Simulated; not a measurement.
# The cost of calculations on SiH2SeO

SiH2SeO (SMILES O=[SiH][SeH]) has 5 atoms, and is taken here as neutral and with spin multiplicity 1. A run at the CCSD(T)/def2-TZVPP level (149 basis functions) took 26 s, on 2 threads of an Arm Neoverse V2. Every run below took under a minute.

Neighbour distances: Si–Se 2.23 Å, Si–O 1.52 Å, Se–H 1.47 Å, Si–H 1.48 Å. Single points, computed with an electronic-structure code. Settings: def2-TZVPP (149 functions). Each run used 2 threads of an Arm Neoverse V2.

| Method | Energy (hartree) | Correlation energy (hartree) | HOMO–LUMO gap (eV) | Wall time | Notes |
| --- | --- | --- | --- | --- | --- |
| PBE-D4 | −2766.96894 | – | – | 1.5 s |  |
| r²SCAN-D4 | −2767.47823 | – | – | 3.2 s |  |
| B3LYP-D4 | −2767.61335 | – | – | 2.1 s |  |
| PBE0-D4 | −2767.06393 | – | 6.38 | 2.0 s |  |
| ωB97M-V | −2767.37154 | – | – | 7.5 s |  |
| CCSD(T) | −2765.54080 | −0.66565 | – | 26 s | 15 frozen orbitals |

With matching settings and hardware, r²SCAN-D4 took about 2.2 times as long as PBE-D4, ωB97M-V about 5.1 times and CCSD(T) about 18 times.

The CCSD(T) run was launched with `dft run in.yaml --threads 2 --pin off --events-out ev --progress --plain --max-ram 4352MiB`.

Times are wall-clock times, each measured once on a host shared with other jobs, which makes it rough. The times of the program are those of a development build of December 2026. Unless noted, its times include a search for a lower state from other starts. Results belong to these settings; their convergence is not shown here.
